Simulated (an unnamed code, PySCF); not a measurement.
# C3H10Ge at 6 levels of theory: results, times and hardware

C3H10Ge (SMILES C[CH2][GeH2][CH3]) has 14 atoms, and is taken here as neutral and with spin multiplicity 3, which need not be its ground state. A run at the B2PLYP/cc-pVDZ level (119 basis functions) took 2.4 min in PySCF, on 1 thread of an Intel Xeon 6975P-C (Granite Rapids).

Neighbour distances: Ge–C 1.96 Å, C–C 1.52 Å, Ge–H 1.54 to 1.55 Å, C–H 1.09 Å. Single points, computed with PySCF 2.14.0. Settings: unrestricted. Each one ran with 1 thread of an Intel Xeon 6975P-C (Granite Rapids).

| Method | Basis | Energy (hartree) | Dipole (D) | Wall time | Notes |
| --- | --- | --- | --- | --- | --- |
| HF | 3-21G (69 functions) | −2183.81436 | 4.25 | 1.2 s |  |
| B3LYP | cc-pVDZ (119 functions) | −2197.07547 | 1.47 | 77 s |  |
| CAM-B3LYP | cc-pVDZ (119 functions) | −2197.05238 | 2.23 | 2.7 min |  |
| PBE0 | cc-pVDZ (119 functions) | −2196.61101 | 2.18 | 85 s |  |
| B2PLYP | cc-pVDZ (119 functions) | −2196.44081 | – | 2.4 min | 12 frozen orbitals |

At the same numerical settings on the same kind of machine, B2PLYP/cc-pVDZ took about 1.9 times as long as B3LYP/cc-pVDZ.

Another geometry was used too. Neighbour distances: Ge–C 1.97 to 1.98 Å, C–C 1.52 Å, Ge–H 1.51 Å, C–H 1.09 Å. Single point, computed with the unnamed code. Settings: def2-SVP (124 functions); unrestricted; no search from other starts; r²SCAN-D4. Result: energy −2196.62674 hartree.

The B2PLYP/cc-pVDZ run was launched with `OMP_NUM_THREADS=1 python calc.py`.

Each time is the wall time of a single run on a host shared with other jobs, which makes it rough. Results belong to these settings; their convergence is not shown here.
